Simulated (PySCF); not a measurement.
# How long does B3LYP take for YbH4S2?

YbH4S2 has 7 atoms, and is taken here with a charge of +3 and with spin multiplicity 1. A run at the B3LYP level (89 basis functions) took 3.3 s in PySCF, on 2 threads of an AMD EPYC 7R43 (Zen 3), building on an earlier run.

Neighbour distances: Yb–S 2.73 Å, S–H 1.37 Å. Single points with forces, computed with PySCF 2.14.0. Settings: Yb lcecp-1-SVP with ECP59, S def2-SVP, H def2-SVP (89 functions); density fitting; 13 f electrons in the core, outside the multiplicity; started from an earlier run. Each one ran with 2 threads of an AMD EPYC 7R43 (Zen 3).

| Method | Energy (hartree) | HOMO–LUMO gap (eV) | Wall time |
| --- | --- | --- | --- |
| BLYP | −836.65756 | 2.67 | 4.1 s |
| PBE | −836.34779 | 2.89 | 4.2 s |
| r²SCAN | −836.65893 | 3.55 | 5.1 s |
| B3LYP | −836.74703 | 4.28 | 3.3 s |

No ratio to PBE is drawn for r²SCAN or B3LYP, because of a start from an earlier run.

The B3LYP run was launched with `OMP_NUM_THREADS=2 python run.py`.

Times are wall-clock times, each measured once on a shared host, where other jobs can slow it. Results belong to these settings; their convergence is not shown here.
